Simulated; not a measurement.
# How long does CCSD(T) take for C2H9BClN?

C2H9BClN (SMILES C[B-](C)([NH3+])Cl) has 14 atoms, and is taken here as neutral and with spin multiplicity 1. A run at the CCSD(T)/def2-TZVPP level (292 basis functions) finished in 3.8 min, on 4 threads of an Intel Xeon Platinum 8259CL (Cascade Lake). Every run below took under five minutes.

Neighbour distances include: B–Cl 1.89 Å, B–N 1.64 Å, B–C 1.60 Å, N–H 1.02 Å. Single points, run with an electronic-structure code. Hardware for each run: 4 threads of an Intel Xeon Platinum 8259CL (Cascade Lake).

| Method | Basis | Energy (hartree) | Correlation energy (hartree) | HOMO–LUMO gap (eV) | Dipole (D) | Wall time | Notes |
| --- | --- | --- | --- | --- | --- | --- | --- |
| LDA | def2-TZVPP (292 functions) | −618.59002 | – | 5.04 | – | 2.2 s |  |
| revPBE-D4 | def2-TZVPP (292 functions) | −621.49198 | – | 5.06 | – | 3.2 s |  |
| B97M-V | def2-TZVPP (292 functions) | −621.48509 | – | 5.63 | – | 10 s |  |
| r²SCAN-D4 | def2-TZVPP (292 functions) | −621.47050 | – | 6.06 | 5.57 | 6.0 s | also forces |
| HF | def2-mTZVPP (153 functions) | −619.75332 | – | – | – | 1.1 s |  |
| CAM-B3LYP-D4 | def2-TZVPP (292 functions) | −621.52890 | – | 9.33 | – | 5.5 s |  |
| HSE06-D4 | def2-TZVPP (292 functions) | −621.23596 | – | 6.43 | – | 5.0 s |  |
| PBE0-D4 | def2-TZVPP (292 functions) | −621.25472 | – | 7.20 | – | 4.9 s |  |
| B2PLYP | def2-TZVPP (292 functions) | −621.31466 | – | – | – | 8.5 s | 9 frozen orbitals |
| MP2 | def2-QZVPP (568 functions) | −620.74910 | −0.96318 | – | – | 39 s | 9 frozen orbitals |
| RPA@PBE | def2-TZVPP (292 functions) | −621.21812 | −1.50014 | – | – | 8.5 s | 9 frozen orbitals |
| CCSD(T) | def2-TZVPP (292 functions) | −620.75849 | −0.99286 | – | – | 3.8 min | 9 frozen orbitals |

On like hardware and at like settings, B2PLYP/def2-TZVPP took about 3.9 times as long as LDA/def2-TZVPP, RPA@PBE/def2-TZVPP about 3.9 times and CCSD(T)/def2-TZVPP about 100 times. No ratio to LDA/def2-TZVPP is drawn for r²SCAN-D4/def2-TZVPP or MP2/def2-QZVPP, since the runs differ in settings.

The CCSD(T)/def2-TZVPP run was launched with `dft run in.yaml --threads 4 --pin off --events-out ev --progress --plain --max-ram 10444MiB`.

Each time is the wall time of a single run on a shared host, where other jobs can slow it. The program was a development build of December 2026, and later builds may differ in speed. Unless noted, its times include a search for a lower state from other starts. The results hold for the settings shown, and need not be converged.
